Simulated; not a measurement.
# What PBEsol and r²SCAN cost for Sr8Ti7SnO24

The system is a supercell of composition Sr8Ti7SnO24. A run at the r²SCAN level (40 atoms, 1×1×1 shifted k mesh) finished in 16 s, on 7 threads of an Arm Neoverse V2. Every run below took under a minute.

Starting cell: 40 atoms, edges of 7.783 Å, angles of 90°, 11.79 Å³ per atom. Relaxation of the atoms, computed with an electronic-structure code. Further output: populations. Settings: plane waves to 420 eV with PAW; a 1×1×1 shifted k mesh; no spin polarisation; symmetry off. PBEsol took 40 s on 7 threads of an Arm Neoverse V2. Result: gap 2.90 eV.

Cell: 40 atoms, edges of 7.783 Å, angles of 90°, 11.79 Å³ per atom. Its atoms' positions may differ from those above. Single point with forces, populations and analysis of states, computed with an electronic-structure code. Settings: plane waves to 500 eV with PAW; a 1×1×1 shifted k mesh; no spin polarisation; symmetry off. r²SCAN took 16 s on 7 threads of an Arm Neoverse V2. Result: gap 3.34 eV, largest force 0.166 eV/Å.

The r²SCAN run was launched with `dft run in.yaml --threads 7 --pin off --max-ram 13300MiB --runs-dir r --events-out ev --progress --plain`.

Times are wall-clock times, each measured once on a host shared with other jobs, which makes it rough. The times of the program are those of a development build of December 2026. Gaps lie between the cell's highest filled and lowest empty level on the k mesh. The 1×1×1 mesh is coarse, and a denser one would cost more. The results hold for the settings shown, and need not be converged.
